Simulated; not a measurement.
# BGeH3O2 at 2 levels of theory: results, times and hardware

BGeH3O2 (SMILES O=B[O][GeH3]) has 7 atoms, and is taken here as neutral and with spin multiplicity 3, which need not be its ground state. A run at the PBE0/def2-TZVPD level (198 basis functions) finished in 18 s, on 2 threads of an Intel Xeon Platinum 8488C (Sapphire Rapids). Every run below took under a minute.

Neighbour distances: Ge–O 1.83 Å, B–O 1.23 to 1.32 Å, Ge–H 1.54 to 1.55 Å. Single point, run with an electronic-structure code. Settings: def2-TZVPD (198 functions); unrestricted. PBE0 took 18 s on 2 threads of an Intel Xeon Platinum 8488C (Sapphire Rapids). Result: energy −2253.58874 hartree.

Another geometry was used too. Neighbour distances: Ge–O 1.73 Å, B–O 1.20 to 1.29 Å, Ge–H 1.50 Å. Single point, computed with an electronic-structure code. Settings: def2-SVP (89 functions); unrestricted; no search from other starts. r²SCAN-D4 took 3.3 s on 2 threads of an Intel Xeon Platinum 8488C (Sapphire Rapids). Result: energy −2253.46118 hartree.

The PBE0/def2-TZVPD run was launched with `dft run input.yaml --threads 2 --pin off --max-ram 4350MiB --events-out events.jsonl --progress --plain --runs-dir runs`.

Each time is the wall time of a single run on a host shared with other jobs, which makes it rough. The times of the program are those of a development build of December 2026. Unless noted, its times include a search for a lower state from other starts. The results hold for the settings shown, and need not be converged.
